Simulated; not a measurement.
# Timings for Au3H3: PBE, CCSD(T) and more

Au3H3 has 6 atoms, and is taken here as neutral and with spin multiplicity 1. A run at the CCSD(T)/def2-TZVP level (138 basis functions) finished in 2.8 min, on 2 threads of an Arm Neoverse V2, building on an earlier run. Every run below took under five minutes.

Neighbour distances: Au–Au 2.64 to 2.67 Å, Au–H 1.56 to 1.58 Å. Single points, run with an electronic-structure code. Settings: def2-TZVP (138 functions); no search from other starts; core potential; started from an earlier run. Each one ran with 2 threads of an Arm Neoverse V2.

| Method | Energy (hartree) | Correlation energy (hartree) | HOMO–LUMO gap (eV) | Dipole (D) | Wall time | Notes |
| --- | --- | --- | --- | --- | --- | --- |
| PBE-D4 | −409.17059 | – | 2.73 | 1.06 | 3.8 s | also forces |
| r²SCAN-D4 | −409.22201 | – | 2.97 | – | 7.5 s |  |
| HSE06-D4 | −409.01225 | – | 3.46 | – | 4.2 s |  |
| PBE0-D4 | −409.01327 | – | 4.18 | – | 5.5 s |  |
| r²SCANh-D4 | −409.14074 | – | 3.54 | – | 8.0 s |  |
| CCSD(T) | −407.39510 | −1.33628 | – | – | 2.8 min | no frozen orbitals |

No ratio to PBE-D4 is drawn for the higher levels, since the runs differ in settings.

The CCSD(T) run was launched with `dft run in.yaml --threads 2 --pin off --events-out ev --progress --plain --max-ram 4352MiB`.

Each time is the wall time of a single run on a shared host, where other jobs can slow it. The times of the program are those of a development build of December 2026. The results hold for the settings shown, and need not be converged.
